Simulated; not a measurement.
# What PBE and CCSD(T) cost for MgSiH2

MgSiH2 has 4 atoms, and is taken here with a charge of +1 and with spin multiplicity 2. A run at the CCSD(T)/def2-QZVPP level (193 basis functions) needed 2.9 min, on 4 threads of an Arm Neoverse V1.

Neighbour distances: Mg–Si 2.52 Å, Si–H 1.54 Å. Single points, computed with an electronic-structure code. Settings: unrestricted.

| Method | Basis | Energy (hartree) | Correlation energy (hartree) | Wall time | Hardware | Notes |
| --- | --- | --- | --- | --- | --- | --- |
| BLYP | def2-QZVPP (193 functions) | −490.45579 | – | 13 s | 1 thread, Arm Neoverse V1 |  |
| PBE | def2-QZVPP (193 functions) | −490.17255 | – | 13 s | 1 thread, Arm Neoverse V1 |  |
| B97M-V | def2-QZVPP (193 functions) | −490.32885 | – | 33 s | 1 thread, Arm Neoverse V1 |  |
| r²SCAN | def2-QZVPP (193 functions) | −490.38980 | – | 25 s | 1 thread, Arm Neoverse V1 |  |
| HF | def2-QZVPP (193 functions) | −489.41043 | – | 17 s | 1 thread, Arm Neoverse V1 |  |
| B3LYP | def2-QZVPP (193 functions) | −490.48804 | – | 12 s | 1 thread, Arm Neoverse V1 |  |
| PBE0 | def2-QZVPP (193 functions) | −490.21483 | – | 12 s | 1 thread, Arm Neoverse V1 |  |
| ωB97M-V | def2-QZVPP (193 functions) | −490.39982 | – | 54 s | 1 thread, Arm Neoverse V1 |  |
| B2PLYP | def2-QZVPP (193 functions) | −490.20600 | – | 17 s | 1 thread, Arm Neoverse V1 | 10 frozen orbitals |
| CCSD(T) | def2-TZVPP (102 functions) | −489.54413 | −0.15114 | 11 s | 1 × NVIDIA H100 + 2 threads, AMD EPYC 7R13 (Zen 3) | 10 frozen orbitals |
| CCSD(T) | def2-QZVPP (193 functions) | −489.56947 | −0.15902 | 2.9 min | 4 threads, Arm Neoverse V1 | 10 frozen orbitals |

No ratio to PBE/def2-QZVPP is drawn for the higher levels, because of different hardware or settings or searches for a lower state. ⟨S²⟩ of the unrestricted determinant reaches 1.07, against 0.75 for a pure spin state. The T1 diagnostic reaches 0.078, so coupled cluster is less dependable here than usual. A busy host probably lengthened the run of CCSD(T)/def2-TZVPP.

The CCSD(T)/def2-QZVPP run was launched with `dft run in.yaml --threads 4 --pin off --events-out ev --progress --plain --max-ram 9574MiB`.

Times are wall-clock times, each measured once on a shared host, where other jobs can slow it. Other jobs may have used the GPU too. The times of the program are those of a development build of December 2026. Unless noted, its times include a search for a lower state from other starts. Results belong to these settings; their convergence is not shown here.
